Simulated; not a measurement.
# CH5GaO3: results and run times by method

CH5GaO3 (SMILES O[C](O)(O)[GaH2]) has 10 atoms, and is taken here as neutral and with spin multiplicity 1. A run at the CCSD(T)/def2-TZVPP level (242 basis functions) needed 4.0 min, on 4 threads of an Arm Neoverse V1.

Neighbour distances: Ga–C 2.02 Å, C–O 1.39 to 1.41 Å, Ga–H 1.56 to 1.57 Å, O–H 0.96 to 0.97 Å. Single points, run with an electronic-structure code. Each one ran with 4 threads of an Arm Neoverse V1.

| Method | Basis | Energy (hartree) | Correlation energy (hartree) | HOMO–LUMO gap (eV) | Dipole (D) | Wall time | Notes |
| --- | --- | --- | --- | --- | --- | --- | --- |
| LDA | def2-TZVPP (242 functions) | −2186.73078 | – | 3.56 | – | 1.4 s |  |
| BLYP-D4 | def2-TZVPP (242 functions) | −2191.76137 | – | 3.63 | – | 2.1 s |  |
| B97M-V | def2-TZVPP (242 functions) | −2191.29273 | – | 4.06 | – | 9.5 s |  |
| r²SCAN-D4 | def2-TZVPP (242 functions) | −2191.58999 | – | 4.20 | 1.76 | 5.5 s | also forces |
| HSE06-D4 | def2-TZVPP (242 functions) | −2191.18516 | – | 5.03 | – | 3.8 s |  |
| LC-ωPBE | def2-TZVPP (242 functions) | −2191.33068 | – | 10.60 | – | 2.8 s |  |
| PBE0-D4 | def2-TZVPP (242 functions) | −2191.19829 | – | 5.80 | – | 3.5 s |  |
| PBE-QIDH | def2-TZVPP (242 functions) | −2190.81815 | – | – | – | 6.5 s | 13 frozen orbitals |
| MP2 | def2-QZVPP (467 functions) | −2190.19196 | −1.43688 | – | – | 26 s | 13 frozen orbitals |
| RPA@PBE | def2-TZVPP (242 functions) | −2190.34702 | −1.72476 | – | – | 7.5 s | 13 frozen orbitals |
| CCSD(T) | def2-TZVPP (242 functions) | −2189.87815 | −1.17585 | – | – | 4.0 min | 13 frozen orbitals |

On like hardware and at like settings, PBE-QIDH/def2-TZVPP took about 4.8 times as long as LDA/def2-TZVPP, RPA@PBE/def2-TZVPP about 5.6 times and CCSD(T)/def2-TZVPP about 180 times. No ratio to LDA/def2-TZVPP is drawn for r²SCAN-D4/def2-TZVPP or MP2/def2-QZVPP, since the runs differ in settings.

The CCSD(T)/def2-TZVPP run was launched with `dft run in.yaml --threads 4 --pin off --events-out ev --progress --plain --max-ram 10444MiB`.

Times are wall-clock times, each measured once on a shared host, where other jobs can slow it. The times of the program are those of a development build of December 2026. Unless noted, its times include a search for a lower state from other starts. The results hold for the settings shown, and need not be converged.
